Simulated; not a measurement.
# What r²SCAN and PBE0 cost for AlBH4SeO

AlBH4SeO (SMILES B[O][AlH][SeH]) has 8 atoms, and is taken here as neutral and with spin multiplicity 3, which need not be its ground state. A run at the PBE0/def2-TZVPD level (213 basis functions) needed 62 s, on 2 threads of an Arm Neoverse V1.

Neighbour distances include: Al–Se 2.31 Å, Al–O 1.70 Å, B–O 1.34 Å, Se–H 1.48 Å. Single point, computed with an electronic-structure code. Settings: def2-TZVPD (213 functions); unrestricted. PBE0 took 62 s on 2 threads of an Arm Neoverse V1. Result: energy −2745.93243 hartree.

Another geometry was used too. Neighbour distances include: Al–Se 2.30 Å, Al–O 1.66 Å, B–O 1.33 Å, Se–H 1.44 Å. Single point, computed with an electronic-structure code. Settings: def2-SVP (98 functions); unrestricted; no search from other starts. r²SCAN-D4 took 7.5 s on 2 threads of an Arm Neoverse V1. Result: energy −2745.86372 hartree.

The PBE0/def2-TZVPD run was launched with `dft run input.yaml --threads 2 --pin off --max-ram 4350MiB --events-out events.jsonl --progress --plain --runs-dir runs`.

Times are wall-clock times, each measured once on a shared host, where other jobs can slow it. The times of the program are those of a development build of December 2026. Unless noted, its times include a search for a lower state from other starts. The results hold for the settings shown, and need not be converged.
